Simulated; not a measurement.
# The cost of calculations on B10

B10 has 10 atoms, and is taken here with a charge of +1 and with spin multiplicity 4, which need not be its ground state. A geometry optimisation at the PBE0-D4/def2-SVP level (140 basis functions) finished in 91 s, on 4 threads of an Arm Neoverse V1. Every run below took under five minutes.

Neighbour distances at the start: B–B 1.55 to 1.88 Å. Geometry optimisation, run with an electronic-structure code. Settings: def2-SVP (140 functions); unrestricted; no search from other starts. PBE0-D4 took 91 s on 4 threads of an Arm Neoverse V1. Result: energy −247.33186 hartree.

The geometry is the same as at the start above. Single point, run with an electronic-structure code. Settings: cc-pVTZ-DK (300 functions); unrestricted. PBE took 36 s on 4 threads of an Arm Neoverse V1. Result: energy −247.58489 hartree.

The PBE0-D4/def2-SVP run was launched with `dft run in.yaml --threads 4 --pin off --events-out ev --progress --plain --max-ram 6963MiB`.

Times are wall-clock times, each measured once on a host shared with other jobs, which makes it rough. The times of the program are those of a development build of December 2026. Unless noted, its times include a search for a lower state from other starts. The results hold for the settings shown, and need not be converged.
